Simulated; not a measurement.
# Timings for Al4Sb4: PBE, MP2 and more

Al4Sb4 has 8 atoms, and is taken here with a charge of −1 and with spin multiplicity 2. A run at the MP2/def2-SVPD level (224 basis functions) needed 22 s, on 4 threads of an Arm Neoverse V2, building on an earlier run. Every run below took under a minute.

Neighbour distances: Al–Sb 2.71 Å, Al–Al 2.93 Å. Single points, run with an electronic-structure code. Settings: unrestricted; no search from other starts; core potential; started from an earlier run. Hardware for each run: 4 threads of an Arm Neoverse V2.
- PBE-D4 (def2-SVPD, 224 functions): 17 s; energy −1930.27156 hartree
- r²SCAN-D4 (def2-SVP, 176 functions): 31 s; energy −1931.06823 hartree
- PBE0-D4 (def2-SVPD, 224 functions): 26 s; energy −1930.40073 hartree
- PBE-QIDH (def2-SVP, 176 functions; 36 frozen orbitals): 21 s; energy −1928.85668 hartree
- MP2 (def2-SVPD, 224 functions; 36 frozen orbitals): 22 s; energy −1925.43057 hartree, correlation energy −0.76077 hartree

No ratio to PBE-D4/def2-SVPD is drawn for the higher levels, because of different settings or a start from an earlier run. ⟨S²⟩ of the unrestricted determinant reaches 0.91, against 0.75 for a pure spin state.

The MP2/def2-SVPD run was launched with `dft run in.yaml --threads 4 --pin off --events-out ev --progress --plain --max-ram 6963MiB`.

Times are wall-clock times, each measured once on a shared host, where other jobs can slow it. The times of the program are those of a development build of December 2026. Results belong to these settings; their convergence is not shown here.
